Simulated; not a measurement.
# What PBE and PBE0 cost for C2H7ClSi

C2H7ClSi has 11 atoms, and is taken here with a charge of +1 and with spin multiplicity 2. A run at the PBE0-D4/def2-TZVP level (178 basis functions) finished in 6.5 s, on 4 threads of an Arm Neoverse V2, building on an earlier run.

Neighbour distances: Si–Cl 2.09 Å, Si–C 1.87 Å, Si–H 1.49 Å, C–H 1.10 Å. Single points, run with an electronic-structure code. Settings: def2-TZVP (178 functions); unrestricted; no search from other starts; started from an earlier run. Each one ran with 4 threads of an Arm Neoverse V2.

| Method | Energy (hartree) | Wall time |
| --- | --- | --- |
| PBE-D4 | −829.42123 | 4.5 s |
| r²SCAN-D4 | −829.76121 | 11 s |
| PBE0-D4 | −829.49179 | 6.5 s |

No ratio to PBE-D4 is drawn for r²SCAN-D4 or PBE0-D4, because of a start from an earlier run.

The PBE0-D4 run was launched with `dft run in.yaml --threads 4 --pin off --events-out ev --progress --plain --max-ram 3916MiB`.

Times are wall-clock times, each measured once on a shared host, where other jobs can slow it. The times of the program are those of a development build of December 2026. The results hold for the settings shown, and need not be converged.
